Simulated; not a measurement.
The cost of calculations on C2H5OSi

C2H5OSi has 9 atoms, and is taken here with a charge of +1 and with spin multiplicity 1. A run at the CCSD(T)/def2-TZVPP level (205 basis functions) took 84 s, on 2 threads of an Arm Neoverse V2. Every run below took under five minutes.

Neighbour distances: Si–C 1.77 Å, C–O 1.25 to 1.37 Å, C–H 1.08 to 1.09 Å, H–H 0.75 Å. No bond of normal length joins C2H3OSi and H2, which come within 2.76 Å. Single points, run with an electronic-structure code. Settings: def2-TZVPP (205 functions). Hardware for each run: 2 threads of an Arm Neoverse V2.

Method     Energy (hartree)  Correlation energy (hartree)  HOMO–LUMO gap (eV)  Wall time  Notes
PBE-D4     −443.23694        –                             –                   2.5 s
r²SCAN-D4  −443.44326        –                             –                   5.0 s
B3LYP-D4   −443.60016        –                             –                   3.1 s
PBE0-D4    −443.25885        –                             3.92                3.3 s
ωB97M-V    −443.47626        –                             –                   11 s
CCSD(T)    −442.81047        −0.72659                      –                   84 s       8 frozen orbitals

With matching settings and hardware, r²SCAN-D4 took about 2.0 times as long as PBE-D4, ωB97M-V about 4.5 times and CCSD(T) about 34 times.

The CCSD(T) run was launched with:
    dft run in.yaml --threads 2 --pin off --events-out ev --progress --plain --max-ram 4352MiB

Times are wall-clock times, each measured once on a shared host, where other jobs can slow it. The program was a development build of December 2026, and later builds may differ in speed. Unless noted, its times include a search for a lower state from other starts. The results hold for the settings shown, and need not be converged.
